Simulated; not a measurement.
# LuAu: results and run times by method

The system is a crystal of composition LuAu. A run at the HSE06 level (2 atoms, 6×6×6 k mesh) finished in 46 s, on 2 threads of an Arm Neoverse V1. Every run below took under five minutes.

Cell: 2 atoms, space group Pm-3m, edges of 3.535 Å, angles of 90°, 22.09 Å³ per atom. Single points with forces and stress, run with an electronic-structure code. Settings: no spin polarisation.
- PBE (plane waves to 420 eV with PAW; 6×6×6 mesh): 0.79 s on 2 threads of an Arm Neoverse V2; no gap, pressure 0.0 GPa
- r²SCAN (plane waves to 500 eV with PAW; 10×10×10 mesh; also populations and fields on a grid): 7.4 s on 2 threads of an Arm Neoverse V1; no gap, pressure −2.5 GPa
- HSE06 (plane waves to 420 eV with PAW; 6×6×6 mesh; also populations and fields on a grid): 46 s on 2 threads of an Arm Neoverse V1; no gap, pressure −0.2 GPa

No ratio to PBE is drawn for r²SCAN or HSE06, since the runs differ in hardware and settings.

Starting cell: 2 atoms, edges of 3.497 Å, angles of 90°, 21.38 Å³ per atom. Relaxation of the atoms, run with an electronic-structure code. Further output: field gradients. Settings: plane waves to 500 eV with PAW (an earlier set); a 6×6×6 k mesh; no spin polarisation. r²SCAN took 1.7 min on 1 thread of an Intel Xeon Platinum 8375C (Ice Lake). Result: no gap.

The HSE06 run was launched with `dft run input.yaml --threads 2 --pin off --max-ram 2662MiB --backend cpu --events-out ev --progress --plain --runs-dir out`.

Times are wall-clock times, each measured once on a shared host, where other jobs can slow it. The program was a development build of December 2026, and later builds may differ in speed. Results belong to these settings; their convergence is not shown here.
